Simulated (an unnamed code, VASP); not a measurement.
What PBE and r²SCAN cost for CsSb

The system is a crystal of composition CsSb. A run at the r²SCAN level (2 atoms, 6×6×6 k mesh) needed 73 s in VASP, with 1 MPI rank on an AMD EPYC 7R13 (Zen 3).

Cell: 2 atoms, space group Fm-3m, edges of 4.998 Å, angles of 60°, 44.14 Å³ per atom. Single point with forces, stress and populations, run with the unnamed code. Settings: all-electron LAPW; a 7×7×7 k mesh; no spin polarisation; PBE. Result: no gap, pressure 4.0 GPa.

Another cell: 2 atoms, space group Fm-3m, edges of 4.943 Å, angles of 60°, 42.70 Å³ per atom. Single point with fields on a grid, computed with VASP 6.6.1. Settings: plane waves to 550 eV with PAW (Cs_sv, Sb); a 6×6×6 k mesh; no spin polarisation. r²SCAN took 73 s with 1 MPI rank on an AMD EPYC 7R13 (Zen 3). Result: no gap, pressure 4.8 GPa.

The time of r²SCAN includes a first step with PBE, which took 14 s.

Each step of the r²SCAN run was launched with:
    mpirun -np 1 vasp_std > vasp.out

Times are wall-clock times, each measured once on a shared host, where other jobs can slow it. Results belong to these settings; their convergence is not shown here.
